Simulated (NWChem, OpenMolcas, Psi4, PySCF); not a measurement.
# Timings for CHClFNOSi: PBE, CCSD(T) and more

CHClFNOSi (SMILES O=C=N[SiH](F)Cl) has 7 atoms, and is taken here as neutral and with spin multiplicity 1. A run at the CCSD(T)/6-31G* level (94 basis functions) finished in 37 s in PySCF, on 1 thread of an Intel Xeon at 2.7 GHz.

Neighbour distances include: Si–Cl 2.03 Å, Si–F 1.58 Å, Si–N 1.69 Å, C–O 1.16 Å. Single points, computed with PySCF 2.14.0. Hardware for each run: 1 thread of an Intel Xeon at 2.7 GHz.

| Method | Basis | Energy (hartree) | Correlation energy (hartree) | HOMO–LUMO gap (eV) | Dipole (D) | Wall time | Notes |
| --- | --- | --- | --- | --- | --- | --- | --- |
| PBE | 6-31G* (94 functions) | −1017.71269 | – | 6.77 | 1.12 | 25 s |  |
| revPBE | 6-31G* (94 functions) | −1018.09847 | – | 6.81 | 1.11 | 25 s |  |
| M06-L | 6-31G* (94 functions) | −1018.30826 | – | 7.49 | 1.23 | 41 s |  |
| r²SCAN | 6-31G* (94 functions) | −1018.15325 | – | 7.45 | 1.21 | 39 s |  |
| HF | def2-SVP (97 functions) | −1015.35668 | – | 16.69 | 1.46 | 9.0 s | also forces |
| B3LYP | 6-31G* (94 functions) | −1018.35797 | – | 8.68 | 1.24 | 24 s |  |
| PBE0 | 6-31G* (94 functions) | −1017.78043 | – | 9.19 | 1.26 | 23 s |  |
| ωB97X | 6-31G* (94 functions) | −1018.25783 | – | 13.80 | 1.30 | 41 s |  |
| B2PLYP | 6-31G* (94 functions) | −1017.83247 | – | – | – | 22 s | 14 frozen orbitals |
| MP2 | def2-SVPD (145 functions) | −1016.28658 | −0.90462 | – | – | 67 s | 14 frozen orbitals; also forces |
| CCSD(T) | 6-31G* (94 functions) | −1016.63454 | −0.86466 | – | – | 37 s | 14 frozen orbitals |

On like hardware and at like settings, r²SCAN/6-31G* took about 1.6 times as long as PBE/6-31G*, PBE0/6-31G* about as long and CCSD(T)/6-31G* about 1.5 times. No ratio to PBE/6-31G* is drawn for B2PLYP/6-31G* or MP2/def2-SVPD, because of different settings or possibly different loads on the hosts.

The geometry is the same as above. Single points, computed with OpenMolcas 26.06. Settings: 6-31G* (94 functions). Each run used 1 thread of an AMD EPYC 7R43 (Zen 3).

| Method | Energy (hartree) | Correlation energy (hartree) | HOMO–LUMO gap (eV) | Dipole (D) | Notes |
| --- | --- | --- | --- | --- | --- |
| PBE | −1017.71269 | – | 6.77 | 1.12 | also forces |
| r²SCAN | −1018.15326 | – | 7.45 | 1.21 | also forces |
| HF | −1015.76989 | – | 16.44 | 1.50 | also forces |
| B3LYP | −1018.35797 | – | 8.68 | 1.24 | also forces |
| B2PLYP | −1017.83247 | – | – | – | 14 frozen orbitals |
| MP2 | −1016.58896 | −0.81908 | – | – | 14 frozen orbitals |
| CCSD(T) | −1016.63454 | −0.86466 | – | – | 14 frozen orbitals |

MP2 gives 95 % of the correlation energy of CCSD(T).

The geometry is the same as above. Single points, computed with Psi4 1.11.

| Method | Basis | Energy (hartree) | HOMO–LUMO gap (eV) | Dipole (D) | Hardware | Notes |
| --- | --- | --- | --- | --- | --- | --- |
| r²SCAN-D4 | def2-SVP (97 functions) | −1017.75868 | 7.50 | 1.14 | 1 thread, AMD EPYC 7R43 (Zen 3) | density fitting |
| B3LYP-D3(BJ) | def2-SVP (97 functions) | −1017.97521 | 8.75 | 1.17 | 1 thread, Intel Xeon Platinum 8259CL (Cascade Lake) | density fitting |
| DSD-PBEP86 | 6-31G* (94 functions) | −1017.21266 | – | – | 1 thread, Intel Xeon 6975P-C (Granite Rapids) | 14 frozen orbitals; density fitting for correlation |

No ratio to r²SCAN-D4/def2-SVP is drawn for B3LYP-D3(BJ)/def2-SVP or DSD-PBEP86/6-31G*, since the runs differ in hardware and settings.

The geometry is the same as above. Single points, run with NWChem 7.3.0. Settings: 6-31G* (94 functions). Each one ran with 1 thread of an Intel Xeon Platinum 8488C (Sapphire Rapids).

| Method | Energy (hartree) | Correlation energy (hartree) | HOMO–LUMO gap (eV) | Dipole (D) | Notes |
| --- | --- | --- | --- | --- | --- |
| PBE | −1017.71269 | – | 6.77 | 1.12 | also forces |
| HF | −1015.76989 | – | 16.44 | 1.50 | also forces |
| B3LYP | −1018.35797 | – | 8.68 | 1.24 | also forces |
| MP2 | −1016.58896 | −0.81908 | – | – | 14 frozen orbitals; also forces |
| CCSD(T) | −1016.63454 | −0.86466 | – | – | 14 frozen orbitals |

On like hardware and at like settings, B3LYP took about as long as PBE. No ratio to PBE is drawn for MP2 or CCSD(T), since the runs differ in settings. MP2 gives 95 % of the correlation energy of CCSD(T).

The CCSD(T)/6-31G* (PySCF) run was launched with `OMP_NUM_THREADS=1 python run.py`.

Times are wall-clock times, each measured once on a shared host, where other jobs can slow it. Results belong to these settings; their convergence is not shown here.
